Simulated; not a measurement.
# What LDA and r²SCAN cost for Cu27F

The system is a slab of composition Cu27F. A run at the r²SCAN+rVV10 level (28 atoms, 4×4×1 k mesh) needed 2.9 min, on 8 threads of an Intel Xeon Platinum 8259CL (Cascade Lake). Every run below took under five minutes.

Cell: 28 atoms, edges of 7.658, 7.658 and 20.668 Å, angles of 90°, 90° and 60°. Single points with forces, run with an electronic-structure code. Settings: a 4×4×1 k mesh; no spin polarisation. Each run used 8 threads of an Intel Xeon Platinum 8259CL (Cascade Lake).
- LDA (plane waves to 420 eV with PAW): 48 s; no gap, largest force 0.818 eV/Å
- RPBE (plane waves to 420 eV with PAW): 48 s; no gap, largest force 0.392 eV/Å
- r²SCAN+rVV10 (plane waves to 500 eV with PAW): 2.9 min; no gap, largest force 0.472 eV/Å

No ratio to LDA is drawn for r²SCAN+rVV10, since the runs differ in settings.

The r²SCAN+rVV10 run was launched with `dft run input.yaml --threads 8 --pin off --max-ram 15360MiB --backend cpu --events-out ev --progress --plain --runs-dir out`.

Each time is the wall time of a single run on a shared host, where other jobs can slow it. The times of the program are those of a development build of December 2026. The results hold for the settings shown, and need not be converged.
